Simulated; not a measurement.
# The cost of calculations on Cu16Ga16Se31Br

The system is a supercell of composition Cu16Ga16Se31Br with a charge of +1 per cell. A run at the HSE06 level (64 atoms, 1×1×1 shifted k mesh) needed 48 s, on one NVIDIA GB200 GPU and 8 threads of an Arm Neoverse V2. Every run below took under a minute.

Cell: 64 atoms, edges of 11.140, 11.140 and 11.071 Å, angles of 90°, 21.47 Å³ per atom. Single point with forces, populations and analysis of states, run with an electronic-structure code. Settings: plane waves to 420 eV with PAW; a 1×1×1 shifted k mesh; no spin polarisation; symmetry off. HSE06 took 48 s on one NVIDIA GB200 GPU and 8 threads of an Arm Neoverse V2. Result: gap 2.35 eV, largest force 0.503 eV/Å.

The forces show that the atoms are well away from equilibrium.

Starting cell: 64 atoms, edges of 11.140, 11.140 and 11.071 Å, angles of 90°, 21.47 Å³ per atom. Its atoms' positions may differ from those above. Relaxation of the atoms, run with an electronic-structure code. Further output: populations. Settings: plane waves to 420 eV with PAW; a 1×1×1 shifted k mesh; no spin polarisation; symmetry off. PBEsol took 6.8 s on one NVIDIA GB200 GPU and 8 threads of an Arm Neoverse V2. Result: gap 1.23 eV.

The HSE06 run was launched with `dft run in.yaml --threads 8 --pin off --max-ram 118750MiB --runs-dir r --events-out ev --progress --plain --backend cuda --devices 0, --max-vram 170GiB`.

Each time is the wall time of a single run on a shared host, where other jobs can slow it. Other jobs may have used the GPU too. The program was a development build of December 2026, and later builds may differ in speed. Gaps lie between the cell's highest filled and lowest empty level on the k mesh. The results hold for the settings shown, and need not be converged.
